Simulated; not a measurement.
What PBEsol and r²SCAN cost for BrF5

The system is a periodic cell of composition BrF5. A relaxation of cell and atoms at the r²SCAN+rVV10 level (6 atoms, 6×6×4 k mesh) needed 5.4 min, on 2 threads of an Arm Neoverse V2. Every run below took under ten minutes.

Starting cell: 6 atoms, space group P-1, edges of 5.360, 4.148 and 6.398 Å, angles of 69.8°, 60.5° and 67.8°, 18.72 Å³ per atom. Relaxation of cell and atoms, computed with an electronic-structure code. Settings: plane waves to 500 eV with PAW; a 6×6×4 k mesh; no spin polarisation. r²SCAN+rVV10 took 5.4 min on 2 threads of an Arm Neoverse V2. Result: relaxed volume 13.26 Å³/atom, gap 0.12 eV.

Starting cell: 6 atoms, space group C2/m, edges of 5.266, 5.266 and 5.945 Å, angles of 107°, 107° and 34.3°, 14.75 Å³ per atom. Relaxation of cell and atoms, run with an electronic-structure code. Settings: plane waves to 420 eV with PAW; an 8×8×4 k mesh; no spin polarisation. PBEsol took 1.8 min on 2 threads of an Arm Neoverse V2. Result: relaxed volume 13.52 Å³/atom, no gap.

The r²SCAN+rVV10 run was launched with:
    dft run input.yaml --threads 2 --pin off --max-ram 2211MiB --backend cpu --events-out ev --progress --plain --runs-dir out

Each time is the wall time of a single run on a host shared with other jobs, which makes it rough. The times of the program are those of a development build of December 2026. Gaps are read on the k mesh, which can miss the band edges. The results hold for the settings shown, and need not be converged.
